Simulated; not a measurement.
# How long does CCSD(T) take for C5H10OS?

C5H10OS (SMILES CC(C)C(S)C=O) has 17 atoms, and is taken here as neutral and with spin multiplicity 1. A run at the CCSD(T)/def2-SVP level (152 basis functions) finished in 1.7 min, on 2 threads of an Intel Xeon at 2.5 GHz (Skylake/Cascade Lake). Every run below took under five minutes.

Neighbour distances include: C–S 1.85 Å, C–O 1.21 Å, C–C 1.52 to 1.53 Å, S–H 1.35 Å. Single points, computed with an electronic-structure code. Each run used 2 threads of an Intel Xeon at 2.5 GHz (Skylake/Cascade Lake).
- PBE0 (def2-SVPD, 230 functions; also forces): 24 s; energy −669.20240 hartree, HOMO–LUMO gap 6.08 eV, dipole 1.91 D
- MP2 (def2-TZVPP, 368 functions; 11 frozen orbitals): 40 s; energy −668.92851 hartree, correlation energy −1.26835 hartree
- CCSD(T) (def2-SVP, 152 functions; 11 frozen orbitals): 1.7 min; energy −668.35126 hartree, correlation energy −1.13232 hartree

No ratio to PBE0/def2-SVPD is drawn for MP2/def2-TZVPP or CCSD(T)/def2-SVP, since the runs differ in settings.

Another geometry was used too. Neighbour distances include: C–S 1.84 Å, C–O 1.20 Å, C–C 1.50 to 1.53 Å, S–H 1.33 Å. Single point, run with an electronic-structure code. Settings: def2-SVP (152 functions); no search from other starts. r²SCAN-D4 took 6.6 s on 2 threads of an Intel Xeon at 2.5 GHz (Skylake/Cascade Lake). Result: energy −669.44954 hartree, HOMO–LUMO gap 4.32 eV.

The CCSD(T)/def2-SVP run was launched with `dft run input.yaml --threads 2 --pin off --max-ram 5220MiB --events-out events.jsonl --progress --plain --runs-dir runs`.

Times are wall-clock times, each measured once on a shared host, where other jobs can slow it. The program was a development build of December 2026, and later builds may differ in speed. Unless noted, its times include a search for a lower state from other starts. Results belong to these settings; their convergence is not shown here.
